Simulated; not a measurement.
# The cost of calculations on C2H8GeS

C2H8GeS has 12 atoms, and is taken here with a charge of +1 and with spin multiplicity 2. A run at the MP2/aug-pcseg-2 level (385 basis functions) needed 92 s, on 4 threads of an Arm Neoverse V1. Every run below took under five minutes.

Neighbour distances: Ge–C 1.97 Å, C–S 1.80 Å, Ge–H 1.54 Å, C–H 1.09 Å. Single points, computed with an electronic-structure code. Settings: unrestricted. Each run used 4 threads of an Arm Neoverse V1.

| Method | Basis | Energy (hartree) | Wall time | Notes |
| --- | --- | --- | --- | --- |
| RPBE-D3(BJ)-ATM | aug-pcseg-2 (385 functions) | −2555.93198 | 6.0 s | no search from other starts |
| SVWN5 | def2-TZVPP (264 functions) | −2550.65152 | 20 s | also forces |

No cost ratio is given, since the runs differ in settings.

Another geometry was used too. Neighbour distances: Ge–C 2.07 Å, C–S 1.89 Å, Ge–H 1.61 to 1.62 Å, C–H 1.14 to 1.15 Å. The geometry need not be a minimum. Single point with forces, run with an electronic-structure code. Settings: aug-pcseg-2 (385 functions); unrestricted. MP2 (16 frozen orbitals) took 92 s on 4 threads of an Arm Neoverse V1. Result: energy −2553.72825 hartree, correlation energy −0.69959 hartree.

The MP2/aug-pcseg-2 run was launched with `dft run in.yaml --threads 4 --pin off --events-out ev --progress --plain --max-ram 10444MiB`.

Each time is the wall time of a single run on a host shared with other jobs, which makes it rough. The program was a development build of December 2026, and later builds may differ in speed. Unless noted, its times include a search for a lower state from other starts. Results belong to these settings; their convergence is not shown here.
